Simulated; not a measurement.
Timings for SrCa3: PBE and r²SCAN

The system is a crystal of composition SrCa3. A relaxation of cell and atoms at the r²SCAN level (8 atoms, 6×6×6 k mesh) finished in 3.9 min, on 1 thread of an Arm Neoverse V1.

Starting cell: 8 atoms, space group P6_3/mmc, edges of 8.088, 8.088 and 6.588 Å, angles of 90°, 90° and 120°, 46.65 Å³ per atom. Relaxations of cell and atoms, run with an electronic-structure code. Settings: a 6×6×6 k mesh; no spin polarisation. Each run used 1 thread of an Arm Neoverse V1.

Method  Basis        Relaxed volume (Å³/atom)  Gap (eV)  Wall time
PBE     PAW, 420 eV  45.38                     none      1.8 min
r²SCAN  PAW, 500 eV  46.63                     none      3.9 min

No ratio is drawn from the two times, since the runs differ in settings.

The r²SCAN run was launched with:
    dft run input.yaml --threads 1 --pin off --max-ram 2560MiB --backend cpu --events-out ev --progress --plain --runs-dir out

Times are wall-clock times, each measured once on a host shared with other jobs, which makes it rough. The times of the program are those of a development build of December 2026. Results belong to these settings; their convergence is not shown here.
